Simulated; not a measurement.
# Timings for Ca32NF63: PBEsol and HSE06

The system is a supercell of composition Ca32NF63 with a charge of +1 per cell. A run at the HSE06 level (96 atoms, 1×1×1 shifted k mesh) took 58 s, on one NVIDIA GB200 GPU and 8 threads of an Arm Neoverse V2.

Cell: 96 atoms, edges of 10.843 Å, angles of 90°, 13.28 Å³ per atom. Single point with forces, populations and analysis of states, computed with an electronic-structure code. Settings: plane waves to 420 eV with PAW; a 1×1×1 shifted k mesh; spin-polarised; symmetry off. HSE06 took 58 s on one NVIDIA GB200 GPU and 8 threads of an Arm Neoverse V2. Result: gap 5.08 eV, largest force 0.135 eV/Å, net moment 3.00 μB.

Starting cell: 96 atoms, edges of 10.843 Å, angles of 90°, 13.28 Å³ per atom. Its atoms' positions may differ from those above. Relaxation of the atoms, computed with an electronic-structure code. Further output: populations. Settings: plane waves to 420 eV with PAW; a 1×1×1 shifted k mesh; spin-polarised; symmetry off. PBEsol took 5.4 s on one NVIDIA GB200 GPU and 8 threads of an Arm Neoverse V2. Result: gap 2.76 eV, net moment 3.00 μB.

The HSE06 run was launched with `dft run in.yaml --threads 8 --pin off --max-ram 118750MiB --runs-dir r --events-out ev --progress --plain --backend cuda --devices 0, --max-vram 170GiB`.

Each time is the wall time of a single run on a host shared with other jobs, which makes it rough. Other jobs may have used the GPU too. The program was a development build of December 2026, and later builds may differ in speed. With spin, its times can include a search for a lower state. Gaps lie between the cell's highest filled and lowest empty level on the k mesh. The results hold for the settings shown, and need not be converged.
